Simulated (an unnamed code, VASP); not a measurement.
# The cost of calculations on Be16Se13S3

The system is a periodic cell of composition Be16Se13S3. A run at the HSE06 level (64 atoms, 1×1×1 k mesh) took 53 min in VASP, with 1 MPI rank on an Intel Xeon Platinum 8375C (Ice Lake).

Cell: 64 atoms, space group P1, edges of 10.149 Å, angles of 90°, 16.33 Å³ per atom. Single points with forces and stress, computed with VASP 6.6.1. Settings: plane waves to 520 eV with PAW (Be, S, Se); no spin polarisation.

| Method | k mesh | Gap (eV) | Pressure (GPa) | Largest force (eV/Å) | Wall time | Hardware | Notes |
| --- | --- | --- | --- | --- | --- | --- | --- |
| PBEsol | 1×1×1 shifted | 3.23 | 0.3 | 0.067 | 44 min | 1 MPI rank, Intel Xeon Platinum 8259CL (Cascade Lake) | symmetry off |
| HSE06 | 1×1×1 | 3.45 | 1.2 | 0.083 | 53 min | 1 MPI rank, Intel Xeon Platinum 8375C (Ice Lake) | PRECFOCK = Fast |

No ratio is drawn from the two times, since the runs differ in hardware and settings. The time of HSE06 includes a first step with PBE, which took 8.1 min.

The cell is the same as above. Single point with forces, populations and analysis of states, computed with the unnamed code. Settings: plane waves to 420 eV with PAW; a 1×1×1 k mesh; no spin polarisation. HSE06 result: gap 3.43 eV, largest force 0.080 eV/Å.

Each step of the HSE06 (VASP) run was launched with `mpirun -np 1 vasp_gam > vasp.out`.

Each time is the wall time of a single run on a host shared with other jobs, which makes it rough. Gaps are read on the k mesh, which can miss the band edges. Results belong to these settings; their convergence is not shown here.
